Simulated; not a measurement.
What HF and r²SCAN cost for C3H4Ca

C3H4Ca has 8 atoms, and is taken here as neutral and with spin multiplicity 1. A run at the r²SCAN-D4/def2-SVP level (86 basis functions) took 2.9 s, on 2 threads of an Intel Xeon at 2.5 GHz (Skylake/Cascade Lake). Every run below took under ten seconds.

Neighbour distances: Ca–C 2.41 to 2.82 Å, C–C 1.28 to 1.38 Å, Ca–H 2.06 Å, C–H 1.08 to 1.22 Å. Single points, computed with an electronic-structure code. Hardware for each run: 2 threads of an Intel Xeon at 2.5 GHz (Skylake/Cascade Lake).

Method     Basis                    Energy (hartree)  HOMO–LUMO gap (eV)  Wall time  Notes
r²SCAN-D4  def2-SVP (86 functions)  −793.91236        1.40                2.9 s      no search from other starts
HF         STO-3G (32 functions)    −784.31248        –                   0.44 s

No ratio is drawn from the two times, since the runs differ in settings.

The r²SCAN-D4/def2-SVP run was launched with:
    dft run input.yaml --threads 2 --pin off --max-ram 4350MiB --events-out events.jsonl --progress --plain --runs-dir runs

Times are wall-clock times, each measured once on a host shared with other jobs, which makes it rough. The program was a development build of December 2026, and later builds may differ in speed. Unless noted, its times include a search for a lower state from other starts. The results hold for the settings shown, and need not be converged.
